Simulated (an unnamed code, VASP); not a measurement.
# How long does r²SCAN take for CsZn2?

The system is a crystal of composition CsZn2. A relaxation of cell and atoms at the r²SCAN level (3 atoms, 12×12×12 k mesh) needed 15 min in the unnamed code, on 1 thread of an Arm Neoverse V1.

Starting cell: 3 atoms, space group P6/mmm, edges of 5.555, 5.555 and 3.532 Å, angles of 90°, 90° and 120°, 31.46 Å³ per atom. Relaxation of cell and atoms, run with the unnamed code. Settings: plane waves to 500 eV with PAW; a 12×12×12 k mesh; no spin polarisation. r²SCAN took 15 min on 1 thread of an Arm Neoverse V1. Result: relaxed volume 33.68 Å³/atom, no gap.

Starting cell: 3 atoms, space group P6/mmm, edges of 4.523, 4.523 and 5.829 Å, angles of 90°, 90° and 120°, 34.42 Å³ per atom. Relaxation of cell and atoms, run with VASP 6.6.1. Settings: plane waves to 600 eV with PAW (Cs_sv, Zn); a 12×12×8 k mesh; no spin polarisation; PBE. Result: relaxed volume 35.54 Å³/atom, no gap.

A busy host probably lengthened the run of PBE.

The r²SCAN run was launched with `dft run input.yaml --threads 1 --pin off --max-ram 2560MiB --backend cpu --events-out ev --progress --plain --runs-dir out`.

Times are wall-clock times, each measured once on a host shared with other jobs, which makes it rough. The unnamed code was a development build of December 2026, and later builds may differ in speed. The results hold for the settings shown, and need not be converged.
